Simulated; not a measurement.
# How long does CCSD(T) take for C6H6OSe?

C6H6OSe (SMILES Cc1ccc(C=O)[se]1) has 14 atoms, and is taken here as neutral and with spin multiplicity 1. A run at the CCSD(T)/def2-SVP level (160 basis functions) finished in 2.7 min, on 2 threads of an Intel Xeon at 2.7 GHz.

Neighbour distances: C–Se 1.88 Å, C–O 1.21 Å, C–C 1.38 to 1.50 Å, C–H 1.09 to 1.12 Å. Single points, run with an electronic-structure code. Each run used 2 threads of an Intel Xeon at 2.7 GHz.

| Method | Basis | Energy (hartree) | Correlation energy (hartree) | Wall time | Notes |
| --- | --- | --- | --- | --- | --- |
| MP2 | def2-TZVPP (349 functions) | −2706.96008 | −1.46555 | 50 s | 16 frozen orbitals |
| CCSD(T) | def2-SVP (160 functions) | −2706.14902 | −1.29736 | 2.7 min | 16 frozen orbitals |

No ratio is drawn from the two times, since the runs differ in settings.

Another geometry was used too. Neighbour distances: C–Se 1.87 to 1.88 Å, C–O 1.21 Å, C–C 1.37 to 1.49 Å, C–H 1.08 to 1.11 Å. Single point, run with an electronic-structure code. Settings: def2-SVP (160 functions); no search from other starts. r²SCAN-D4 took 5.4 s on 2 threads of an Intel Xeon at 2.7 GHz. Result: energy −2708.31537 hartree, HOMO–LUMO gap 3.40 eV.

The CCSD(T)/def2-SVP run was launched with `dft run input.yaml --threads 2 --pin off --max-ram 5220MiB --events-out events.jsonl --progress --plain --runs-dir runs`.

Times are wall-clock times, each measured once on a shared host, where other jobs can slow it. The program was a development build of December 2026, and later builds may differ in speed. Unless noted, its times include a search for a lower state from other starts. Results belong to these settings; their convergence is not shown here.
